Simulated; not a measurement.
# CH7NSi2 at 11 levels of theory: results, times and hardware

CH7NSi2 (SMILES C1N[SiH2][SiH2]1) has 11 atoms, and is taken here as neutral and with spin multiplicity 1. A run at the CCSD(T)/def2-TZVPP level (244 basis functions) needed 7.1 min, on 2 threads of an Arm Neoverse V2. Every run below took under ten minutes.

Neighbour distances include: Si–Si 2.33 Å, Si–N 1.73 Å, Si–C 1.92 Å, C–N 1.47 Å. Single points, run with an electronic-structure code. Each run used 2 threads of an Arm Neoverse V2.

| Method | Basis | Energy (hartree) | Correlation energy (hartree) | HOMO–LUMO gap (eV) | Dipole (D) | Wall time | Notes |
| --- | --- | --- | --- | --- | --- | --- | --- |
| LDA | def2-TZVPP (244 functions) | −672.92676 | – | 4.34 | – | 1.6 s |  |
| revPBE-D4 | def2-TZVPP (244 functions) | −675.97341 | – | 4.52 | – | 2.6 s |  |
| B97M-V | def2-TZVPP (244 functions) | −675.94127 | – | 5.01 | – | 12 s |  |
| r²SCAN-D4 | def2-TZVPP (244 functions) | −675.98814 | – | 5.08 | 1.08 | 7.0 s | also forces |
| HSE06-D4 | def2-TZVPP (244 functions) | −675.72833 | – | 5.85 | – | 4.5 s |  |
| PBE0-D4 | def2-TZVPP (244 functions) | −675.74774 | – | 6.62 | – | 4.0 s |  |
| r²SCAN0-D4 | def2-TZVPP (244 functions) | −675.97200 | – | 7.02 | – | 6.5 s |  |
| PBE-QIDH | def2-TZVPP (244 functions) | −675.55545 | – | – | – | 8.5 s | 12 frozen orbitals |
| MP2 | def2-QZVPP (464 functions) | −674.99463 | −0.66946 | – | – | 27 s | 12 frozen orbitals |
| RPA@PBE | def2-TZVPP (244 functions) | −675.34836 | −1.09988 | – | – | 7.0 s | 12 frozen orbitals |
| CCSD(T) | def2-TZVPP (244 functions) | −675.00551 | −0.70294 | – | – | 7.1 min | 12 frozen orbitals |

At the same numerical settings on the same kind of machine, PBE-QIDH/def2-TZVPP took about 5.2 times as long as LDA/def2-TZVPP, RPA@PBE/def2-TZVPP about 4.2 times and CCSD(T)/def2-TZVPP about 260 times. No ratio to LDA/def2-TZVPP is drawn for r²SCAN-D4/def2-TZVPP or MP2/def2-QZVPP, since the runs differ in settings.

The CCSD(T)/def2-TZVPP run was launched with `dft run in.yaml --threads 2 --pin off --events-out ev --progress --plain --max-ram 4352MiB`.

Each time is the wall time of a single run on a host shared with other jobs, which makes it rough. The times of the program are those of a development build of December 2026. Unless noted, its times include a search for a lower state from other starts. The results hold for the settings shown, and need not be converged.
